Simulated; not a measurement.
# BH2F at 2 levels of theory: results, times and hardware

BH2F has 4 atoms, and is taken here as neutral and with spin multiplicity 1. A geometry optimisation at the PBE0-D4/def2-TZVP level (74 basis functions) needed 12 s, on 1 thread of an Arm Neoverse V1. Every run below took under a minute.

Neighbour distances at the start: F–H 0.93 Å, B–H 1.24 Å. No bond of normal length joins BH and HF, which come within 2.38 Å. Geometry optimisation, computed with an electronic-structure code. Settings: def2-TZVP (74 functions). PBE0-D4 took 12 s on 1 thread of an Arm Neoverse V1. Result: energy −125.65718 hartree, dipole 4.68 D.

Neighbour distances at the start: F–H 0.93 Å, B–H 1.25 Å. No bond of normal length joins BH and HF, which come within 2.38 Å. Geometry optimisation, computed with an electronic-structure code. Settings: def2-SVPD (59 functions). PBE took 15 s on 1 thread of an Intel Xeon Platinum 8259CL (Cascade Lake). Result: energy −125.68699 hartree, dipole 0.72 D.

The PBE0-D4/def2-TZVP run was launched with `dft run input.yaml --threads 1 --pin off --max-ram 2048MiB --backend cpu --events-out ev --progress --plain --runs-dir out`.

Each time is the wall time of a single run on a shared host, where other jobs can slow it. The times of the program are those of a development build of December 2026. Unless noted, its times include a search for a lower state from other starts. The results hold for the settings shown, and need not be converged.
